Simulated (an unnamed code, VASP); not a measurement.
Timings for BeTeSe4: r²SCAN

The system is a crystal of composition BeTeSe4. A relaxation of cell and atoms at the r²SCAN+rVV10 level (6 atoms, 6×6×6 k mesh) took 79 min in VASP, with 1 MPI rank on an Intel Xeon.

Starting cell: 6 atoms, space group I4, edges of 5.637 Å, angles of 113.3°, 113.3° and 102°, 22.70 Å³ per atom. Relaxation of cell and atoms, computed with VASP 6.6.1. Settings: plane waves to 660 eV with PAW (Be, Se, Te); a 6×6×6 k mesh; no spin polarisation. r²SCAN+rVV10 took 79 min with 1 MPI rank on an Intel Xeon. Result: relaxed volume 23.16 Å³/atom, no gap.

The time of r²SCAN+rVV10 includes a first relaxation with PBE, which took 14 min.

Starting cell: 6 atoms, space group P1, edges of 5.563, 5.649 and 5.528 Å, angles of 112.1°, 112.9° and 103.1°, 22.22 Å³ per atom. Relaxation of cell and atoms, computed with the unnamed code. Settings: plane waves to 420 eV with PAW; a 4×4×4 k mesh; no spin polarisation; PBEsol. Result: relaxed volume 23.02 Å³/atom, no gap.

Each step of the r²SCAN+rVV10 run was launched with:
    mpirun -np 1 vasp_std > vasp.out

Each time is the wall time of a single run on a host shared with other jobs, which makes it rough. Results belong to these settings; their convergence is not shown here.
